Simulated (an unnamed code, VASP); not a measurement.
The cost of calculations on TlAlTe2

The system is a crystal of composition TlAlTe2. A relaxation of cell and atoms at the r²SCAN+rVV10 level (8 atoms, 6×4×4 k mesh) took 3.7 min in the unnamed code, on 4 threads of an AMD EPYC (Zen 3).

Starting cell: 8 atoms, space group Pmmn, edges of 4.018, 6.197 and 9.164 Å, angles of 90°, 28.53 Å³ per atom. Relaxation of cell and atoms, computed with the unnamed code. Further output: fields on a grid. Settings: plane waves to 500 eV with PAW; a 6×4×4 k mesh; no spin polarisation. r²SCAN+rVV10 took 3.7 min on 4 threads of an AMD EPYC (Zen 3). Result: relaxed volume 29.61 Å³/atom, gap 0.03 eV.

The cell is the same as at the start above. Single point with forces and stress, run with VASP 6.6.1. Settings: plane waves to 500 eV with PAW (Al, Te, Tl_d); a 6×4×4 k mesh; no spin polarisation; PBEsol. Result: no gap, pressure 0.1 GPa, largest force 0.024 eV/Å.

The r²SCAN+rVV10 run was launched with:
    dft run input.yaml --threads 4 --pin off --max-ram 4608MiB --backend cpu --events-out ev --progress --plain --runs-dir out

Each time is the wall time of a single run on a shared host, where other jobs can slow it. The times of the unnamed code are those of a development build of December 2026. Gaps are read on the k mesh, which can miss the band edges. Results belong to these settings; their convergence is not shown here.
